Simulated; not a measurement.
# How long does CCSD(T) take for ZnI2?

ZnI2 has 3 atoms, and is taken here with a charge of −1 and with spin multiplicity 2. A run at the CCSD(T)/def2-SVPD level (104 basis functions) took 12 s, on 4 threads of an Arm Neoverse V2, building on an earlier run. Every run below took under a minute.

Neighbour distances: I–I 3.24 Å. No bond of normal length joins Zn and I2, which come within 3.46 Å. Single points, run with an electronic-structure code. Settings: unrestricted; no search from other starts; core potential; started from an earlier run. Hardware for each run: 4 threads of an Arm Neoverse V2.

| Method | Basis | Energy (hartree) | Correlation energy (hartree) | Wall time | Notes |
| --- | --- | --- | --- | --- | --- |
| LDA | def2-TZVPD (169 functions) | −2371.21067 | – | 1.5 s |  |
| PBE-D4 | def2-TZVPD (169 functions) | −2374.65150 | – | 3.0 s | also forces |
| r²SCAN-D4 | def2-TZVPD (169 functions) | −2375.14933 | – | 7.0 s |  |
| B3LYP-D4 | def2-TZVPD (169 functions) | −2375.19336 | – | 4.3 s |  |
| PBE0-D4 | def2-TZVPD (169 functions) | −2374.71420 | – | 4.2 s |  |
| CCSD(T) | def2-SVPD (104 functions) | −2371.54463 | −0.56904 | 12 s | 17 frozen orbitals |

No ratio to PBE-D4/def2-TZVPD is drawn for the higher levels, since the runs differ in settings.

The CCSD(T)/def2-SVPD run was launched with `dft run in.yaml --threads 4 --pin off --events-out ev --progress --plain --max-ram 3916MiB`.

Each time is the wall time of a single run on a host shared with other jobs, which makes it rough. The program was a development build of December 2026, and later builds may differ in speed. The results hold for the settings shown, and need not be converged.
